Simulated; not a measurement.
# C2BeN2: results and run times by method

C2BeN2 has 5 atoms, and is taken here as neutral and with spin multiplicity 3, which need not be its ground state. A run at the PBE0-D4/def2-TZVP level (143 basis functions) took 25 s, on 4 threads of an Arm Neoverse V1. Every run below took under a minute.

Neighbour distances: C–N 1.15 Å, Be–C 1.64 Å. Single points, computed with an electronic-structure code. Settings: def2-TZVP (143 functions); unrestricted; no search from other starts. Hardware for each run: 4 threads of an Arm Neoverse V1.
- PBE-D4 (started from an earlier run): 20 s; energy −200.08528 hartree
- r²SCAN-D4 (started from an earlier run): 15 s; energy −200.21826 hartree
- PBE0-D4: 25 s; energy −200.07952 hartree

No ratio to PBE-D4 is drawn for r²SCAN-D4 or PBE0-D4, because of different settings or a start from an earlier run.

The PBE0-D4 run was launched with `dft run in.yaml --threads 4 --pin off --events-out ev --progress --plain --max-ram 3916MiB`.

Each time is the wall time of a single run on a shared host, where other jobs can slow it. The program was a development build of December 2026, and later builds may differ in speed. The results hold for the settings shown, and need not be converged.
